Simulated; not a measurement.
# What PBE and HSE06 cost for NiSe2

The system is a crystal of composition NiSe2. A run at the HSE06 level (3 atoms, 6×6×4 k mesh) needed 44 s, on 2 threads of an Arm Neoverse V1. Every run below took under five minutes.

Cell: 3 atoms, space group P-3m1, edges of 3.542, 3.542 and 5.015 Å, angles of 90°, 90° and 120°, 18.16 Å³ per atom. Single points with forces and stress, run with an electronic-structure code. Settings: a 6×6×4 k mesh; no spin polarisation.

| Method | Basis | Gap (eV) | Pressure (GPa) | Largest force (eV/Å) | Wall time | Hardware | Notes |
| --- | --- | --- | --- | --- | --- | --- | --- |
| PBE | PAW, 420 eV | none | 3.0 | 0.197 | 1.9 s | 4 threads, Arm Neoverse N1 | also fields on a grid |
| r²SCAN | PAW, 500 eV | none | 1.2 | 0.054 | 4.4 s | 4 threads, Arm Neoverse N1 | also fields on a grid |
| HSE06 | PAW, 420 eV | none | −0.3 | 0.069 | 44 s | 2 threads, Arm Neoverse V1 |  |

No ratio to PBE is drawn for r²SCAN or HSE06, since the runs differ in hardware or settings.

Starting cell: 3 atoms, space group P-3m1, edges of 3.567, 3.567 and 4.703 Å, angles of 90°, 90° and 120°, 17.27 Å³ per atom. Relaxation of cell and atoms, run with an electronic-structure code. Settings: plane waves to 500 eV with PAW; a 12×12×6 k mesh; no spin polarisation. r²SCAN+rVV10 took 85 s on 2 threads of an Arm Neoverse V1. Result: relaxed volume 18.16 Å³/atom, no gap.

The HSE06 run was launched with `dft run input.yaml --threads 2 --pin off --max-ram 2211MiB --backend cpu --events-out ev --progress --plain --runs-dir out`.

Times are wall-clock times, each measured once on a shared host, where other jobs can slow it. The times of the program are those of a development build of December 2026. Results belong to these settings; their convergence is not shown here.
